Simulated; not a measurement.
# How long does CCSD(T) take for C2H7ClOSi?

C2H7ClOSi (SMILES OCC[SiH2]Cl) has 12 atoms, and is taken here as neutral and with spin multiplicity 1. A run at the CCSD(T)/def2-TZVPP level (275 basis functions) needed 3.7 min, on 4 threads of an Arm Neoverse V1.

Neighbour distances include: Si–Cl 2.06 Å, Si–C 1.87 Å, C–O 1.41 Å, C–C 1.52 Å. Single points, computed with an electronic-structure code. Each one ran with 4 threads of an Arm Neoverse V1.

| Method | Basis | Energy (hartree) | Correlation energy (hartree) | HOMO–LUMO gap (eV) | Dipole (D) | Wall time | Notes |
| --- | --- | --- | --- | --- | --- | --- | --- |
| PBE-D4 | def2-TZVPP (275 functions) | −904.95134 | – | 5.75 | 1.27 | 2.9 s | also forces |
| r²SCAN-D4 | def2-TZVPP (275 functions) | −905.33497 | – | 6.52 | 1.31 | 6.0 s | also forces |
| PBE0-D4 | def2-TZVPP (275 functions) | −905.03297 | – | 8.26 | – | 3.6 s |  |
| ωB97M-V | def2-TZVPP (275 functions) | −905.36208 | – | 12.37 | 1.30 | 14 s | also forces |
| ωB97X-V | def2-TZVPP (275 functions) | −905.31750 | – | 12.78 | – | 9.0 s |  |
| B2PLYP | def2-TZVPP (275 functions) | −905.09978 | – | – | – | 6.5 s | 13 frozen orbitals |
| MP2 | def2-QZVPP (521 functions) | −904.24785 | −0.97313 | – | – | 29 s | 13 frozen orbitals |
| CCSD(T) | def2-TZVPP (275 functions) | −904.23935 | −0.99389 | – | – | 3.7 min | 13 frozen orbitals |

On like hardware and at like settings, r²SCAN-D4/def2-TZVPP took about 2.1 times as long as PBE-D4/def2-TZVPP, and ωB97M-V/def2-TZVPP about 4.6 times. No ratio to PBE-D4/def2-TZVPP is drawn for the other higher levels, since the runs differ in settings.

The CCSD(T)/def2-TZVPP run was launched with `dft run in.yaml --threads 4 --pin off --events-out ev --progress --plain --max-ram 10444MiB`.

Each time is the wall time of a single run on a host shared with other jobs, which makes it rough. The program was a development build of December 2026, and later builds may differ in speed. Unless noted, its times include a search for a lower state from other starts. The results hold for the settings shown, and need not be converged.
